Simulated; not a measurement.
How long does CAM-B3LYP take for GeNH6F?

GeNH6F has 9 atoms, and is taken here as neutral and with spin multiplicity 1. A geometry optimisation at the CAM-B3LYP-D4/def2-SVP level (90 basis functions) finished in 13 s, on 2 threads of an Arm Neoverse V2. Every run below took under a minute.

Neighbour distances at the start: Ge–F 1.71 Å, Ge–H 1.53 to 1.54 Å, N–H 1.02 to 1.03 Å. No bond of normal length joins GeH3F and NH3, which come within 2.12 Å. Geometry optimisation, run with an electronic-structure code. Settings: def2-SVP (90 functions). CAM-B3LYP-D4 took 13 s on 2 threads of an Arm Neoverse V2. Result: energy −2234.90811 hartree, dipole 3.37 D.

Neighbour distances at the start: Ge–F 1.72 Å, Ge–H 1.53 to 1.54 Å, N–H 1.02 to 1.04 Å. No bond of normal length joins GeH3F and NH3, which come within 2.12 Å. Geometry optimisation, computed with an electronic-structure code. Settings: def2-SVP (90 functions). r²SCAN-D4 took 25 s on 2 threads of an Arm Neoverse V1. Result: energy −2234.75493 hartree, dipole 3.18 D.

The CAM-B3LYP-D4 run was launched with:
    dft run input.yaml --threads 2 --pin off --max-ram 3072MiB --backend cpu --events-out ev --progress --plain --runs-dir out

Times are wall-clock times, each measured once on a host shared with other jobs, which makes it rough. The program was a development build of December 2026, and later builds may differ in speed. Unless noted, its times include a search for a lower state from other starts. The results hold for the settings shown, and need not be converged.
